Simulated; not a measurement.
# The cost of calculations on C2H8MgSi

C2H8MgSi (SMILES CC[SiH2][MgH]) has 12 atoms, and is taken here as neutral and with spin multiplicity 1. A run at the CCSD(T)/def2-SVP level (104 basis functions) finished in 11 s, on 2 threads of an Arm Neoverse V1. Every run below took under a minute.

Neighbour distances include: Mg–Si 2.60 Å, Si–C 1.91 Å, C–C 1.52 Å, Si–H 1.51 Å. Single points, run with an electronic-structure code. Each run used 2 threads of an Arm Neoverse V1.

| Method | Basis | Energy (hartree) | Correlation energy (hartree) | Wall time | Notes |
| --- | --- | --- | --- | --- | --- |
| MP2 | def2-TZVPP (248 functions) | −569.64018 | −0.68959 | 6.9 s | 8 frozen orbitals |
| CCSD(T) | def2-SVP (104 functions) | −569.20290 | −0.51104 | 11 s | 8 frozen orbitals |

No ratio is drawn from the two times, since the runs differ in settings.

Another geometry was used too. Neighbour distances include: Mg–Si 2.47 Å, Si–C 1.92 Å, C–C 1.52 Å, Si–H 1.49 Å. Single point, computed with an electronic-structure code. Settings: def2-SVP (104 functions); no search from other starts. r²SCAN-D4 took 2.6 s on 2 threads of an Arm Neoverse V1. Result: energy −570.23628 hartree.

The CCSD(T)/def2-SVP run was launched with `dft run input.yaml --threads 2 --pin off --max-ram 4350MiB --events-out events.jsonl --progress --plain --runs-dir runs`.

Times are wall-clock times, each measured once on a host shared with other jobs, which makes it rough. The times of the program are those of a development build of December 2026. Unless noted, its times include a search for a lower state from other starts. Results belong to these settings; their convergence is not shown here.
